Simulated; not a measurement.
BSiH7SeO at 2 levels of theory: results, times and hardware

BSiH7SeO (SMILES BO[SiH3].[SeH2]) has 11 atoms, and is taken here as neutral and with spin multiplicity 1. A run at the r²SCAN-D4/def2-SVP level (113 basis functions) needed 2.1 s, on 2 threads of an Arm Neoverse V1.

Neighbour distances include: Si–O 1.63 Å, B–O 1.32 Å, Se–H 1.43 to 1.44 Å, Si–H 1.46 Å. No bond of normal length joins BSiH5O and H2Se, which come within 2.14 Å. Single points, computed with an electronic-structure code. Each run used 2 threads of an Arm Neoverse V1.

Method     Basis                     Energy (hartree)  Wall time  Notes
r²SCAN-D4  def2-SVP (113 functions)  −2794.80884       2.1 s      no search from other starts
HF         STO-3G (44 functions)     −2761.48040       0.22 s

No cost ratio is given, since the runs differ in settings.

The r²SCAN-D4/def2-SVP run was launched with:
    dft run input.yaml --threads 2 --pin off --max-ram 4350MiB --events-out events.jsonl --progress --plain --runs-dir runs

Times are wall-clock times, each measured once on a host shared with other jobs, which makes it rough. The program was a development build of December 2026, and later builds may differ in speed. Unless noted, its times include a search for a lower state from other starts. Results belong to these settings; their convergence is not shown here.
